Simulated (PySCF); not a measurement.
# Timings for C6H6O2: BLYP, PBE0 and more

C6H6O2 (SMILES C#CC=COCC=O) has 14 atoms, and is taken here as neutral and with spin multiplicity 1. An NMR calculation at the PBE0/pcSseg-1 level (166 basis functions) needed 24 s in PySCF, on 1 thread of an Arm Neoverse V2. Every run below took under a minute.

Neighbour distances: C–O 1.20 to 1.40 Å, C–C 1.20 to 1.51 Å, C–H 1.05 to 1.10 Å. NMR calculations, run with PySCF 2.14.0 (with in-house routines). Settings: density fitting. Each one ran with 1 thread of an Arm Neoverse V2.
- BLYP (6-31G, 84 functions; also field gradients, a triplet excitation and fields on a grid): 18 s; mean C shielding 84.7 ppm, mean H shielding 27.28 ppm, HOMO–LUMO gap 2.98 eV
- CAM-B3LYP (pcSseg-1, 166 functions): 22 s; mean C shielding 63.4 ppm, mean H shielding 26.31 ppm, HOMO–LUMO gap 7.86 eV
- PBE0 (pcSseg-1, 166 functions; also field gradients and fields on a grid): 24 s; mean C shielding 67.0 ppm, mean H shielding 26.17 ppm, HOMO–LUMO gap 5.42 eV

No ratio to BLYP/6-31G is drawn for CAM-B3LYP/pcSseg-1 or PBE0/pcSseg-1, since the runs differ in settings.

Times are wall-clock times, each measured once on a host shared with other jobs, which makes it rough. The results hold for the settings shown, and need not be converged.
